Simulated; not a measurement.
# The cost of calculations on MoHO4

MoHO4 has 6 atoms, and is taken here as neutral and with spin multiplicity 2. A run at the CCSD(T)/def2-SVPD level (134 basis functions) finished in 2.6 min, on 4 threads of an Arm Neoverse V2, building on an earlier run. Every run below took under five minutes.

Neighbour distances: Mo–O 1.72 to 1.94 Å, O–H 0.96 Å. Single points, computed with an electronic-structure code. Settings: unrestricted; no search from other starts; core potential; started from an earlier run. Each run used 4 threads of an Arm Neoverse V2.

| Method | Basis | Energy (hartree) | Correlation energy (hartree) | Wall time | Notes |
| --- | --- | --- | --- | --- | --- |
| PBE-D4 | def2-TZVPD (209 functions) | −369.69224 | – | 6.5 s |  |
| r²SCAN-D4 | def2-TZVPD (209 functions) | −369.84147 | – | 25 s |  |
| PBE0-D4 | def2-TZVPD (209 functions) | −369.58285 | – | 13 s |  |
| CCSD(T) | def2-SVPD (134 functions) | −368.53715 | −1.22177 | 2.6 min | 4 frozen orbitals |

No ratio to PBE-D4/def2-TZVPD is drawn for r²SCAN-D4/def2-TZVPD, PBE0-D4/def2-TZVPD or CCSD(T)/def2-SVPD, because of different settings or a start from an earlier run. ⟨S²⟩ of the unrestricted determinant reaches 1.18, against 0.75 for a pure spin state. The T1 diagnostic reaches 0.048, so coupled cluster is less dependable here than usual.

The CCSD(T)/def2-SVPD run was launched with `dft run in.yaml --threads 4 --pin off --events-out ev --progress --plain --max-ram 3916MiB`.

Each time is the wall time of a single run on a shared host, where other jobs can slow it. The times of the program are those of a development build of December 2026. The results hold for the settings shown, and need not be converged.
